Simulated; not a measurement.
# What BLYP and B2PLYP cost for GeNH2ClF2

GeNH2ClF2 has 7 atoms, and is taken here with a charge of +1 and with spin multiplicity 2. A run at the B2PLYP/pcseg-2 level (195 basis functions) took 11 s, on 4 threads of an Intel Xeon Platinum 8581C (Emerald Rapids). Every run below took under a minute.

Neighbour distances: Ge–Cl 2.11 Å, Ge–F 1.71 to 1.72 Å, Ge–N 1.79 Å, N–H 1.01 Å. Single points, run with an electronic-structure code. Each run used 4 threads of an Intel Xeon Platinum 8581C (Emerald Rapids).
- BLYP (aug-pcseg-2, 293 functions; restricted open-shell): 19 s; energy −2792.81097 hartree
- B2PLYP (pcseg-2, 195 functions; 17 frozen orbitals; unrestricted; density fitting; also forces): 11 s; energy −2792.07026 hartree

No ratio is drawn from the two times, since the runs differ in settings.

The B2PLYP/pcseg-2 run was launched with `dft run in.yaml --threads 4 --pin off --events-out ev --progress --plain --max-ram 10444MiB`.

Times are wall-clock times, each measured once on a shared host, where other jobs can slow it. The program was a development build of December 2026, and later builds may differ in speed. Unless noted, its times include a search for a lower state from other starts. Results belong to these settings; their convergence is not shown here.
